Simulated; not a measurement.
# H3SeSO: results and run times by method

H3SeSO has 6 atoms, and is taken here with a charge of +1 and with spin multiplicity 1. A run at the CCSD(T)/def2-TZVPP level (163 basis functions) took 60 s, on 2 threads of an Arm Neoverse V1. Every run below took under five minutes.

Neighbour distances: Se–S 2.02 Å, S–H 1.36 Å, O–H 0.97 Å. No bond of normal length joins H2O and HSeS, which come within 2.42 Å. Single points, computed with an electronic-structure code. Settings: def2-TZVPP (163 functions). Each run used 2 threads of an Arm Neoverse V1.

| Method | Energy (hartree) | Correlation energy (hartree) | HOMO–LUMO gap (eV) | Wall time | Notes |
| --- | --- | --- | --- | --- | --- |
| PBE-D4 | −2875.90633 | – | – | 2.3 s |  |
| r²SCAN-D4 | −2876.42794 | – | – | 5.5 s |  |
| B3LYP-D4 | −2876.56524 | – | – | 3.2 s |  |
| PBE0-D4 | −2876.00006 | – | 2.67 | 3.6 s |  |
| ωB97M-V | −2876.31374 | – | – | 11 s |  |
| CCSD(T) | −2874.46798 | −0.75398 | – | 60 s | 15 frozen orbitals |

At the same numerical settings on the same kind of machine, r²SCAN-D4 took about 2.4 times as long as PBE-D4, ωB97M-V about 4.8 times and CCSD(T) about 26 times.

The CCSD(T) run was launched with `dft run in.yaml --threads 2 --pin off --events-out ev --progress --plain --max-ram 4352MiB`.

Each time is the wall time of a single run on a host shared with other jobs, which makes it rough. The times of the program are those of a development build of December 2026. Unless noted, its times include a search for a lower state from other starts. The results hold for the settings shown, and need not be converged.
